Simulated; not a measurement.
# LaSi2: results and run times by method

The system is a crystal of composition LaSi2. A run at the HSE06 level (6 atoms, 6×6×6 k mesh) took 35 s, on 8 threads of an Intel Xeon 6975P-C (Granite Rapids). Every run below took under five minutes.

Cell: 6 atoms, space group I4_1/amd, edges of 7.565 Å, angles of 147.3°, 147.3° and 46.9°, 20.99 Å³ per atom. Single points with forces and stress, computed with an electronic-structure code. Settings: no spin polarisation.
- PBEsol (plane waves to 420 eV with PAW (an earlier set); 4×4×4 mesh): 2.4 s on 3 threads of an Intel Xeon at 2.3 GHz; no gap, pressure −0.2 GPa, largest force 0.094 eV/Å
- r²SCAN (plane waves to 500 eV with PAW (an earlier set); 12×12×12 mesh): 10 s on 4 threads of an Intel Xeon 6975P-C (Granite Rapids); no gap, pressure 3.2 GPa, largest force 0.075 eV/Å
- HSE06 (plane waves to 420 eV with PAW (an earlier set); 6×6×6 mesh): 35 s on 8 threads of an Intel Xeon 6975P-C (Granite Rapids); no gap, pressure 1.9 GPa, largest force 0.160 eV/Å

No ratio to PBEsol is drawn for r²SCAN or HSE06, since the runs differ in hardware and settings.

Starting cell: 6 atoms, space group I4_1/amd, edges of 7.593 Å, angles of 146.8°, 146.8° and 47.6°, 21.75 Å³ per atom. Relaxations of cell and atoms, computed with an electronic-structure code. Settings: a 12×12×12 k mesh; no spin polarisation. Each one ran with 2 threads of an Arm Neoverse V2.
- PBE-D3(BJ) (plane waves to 420 eV with PAW): 74 s; relaxed volume 20.92 Å³/atom, no gap
- r²SCAN (plane waves to 500 eV with PAW; also fields on a grid): 4.2 min; relaxed volume 21.87 Å³/atom, no gap

No ratio is drawn from the two times, since the runs differ in settings.

The HSE06 run was launched with `dft run input.yaml --threads 8 --pin off --max-ram 22528MiB --backend cpu --events-out ev --progress --plain --runs-dir out`.

Times are wall-clock times, each measured once on a shared host, where other jobs can slow it. The times of the program are those of a development build of December 2026. The 4×4×4 mesh is coarse, and a denser one would cost more. The results hold for the settings shown, and need not be converged.
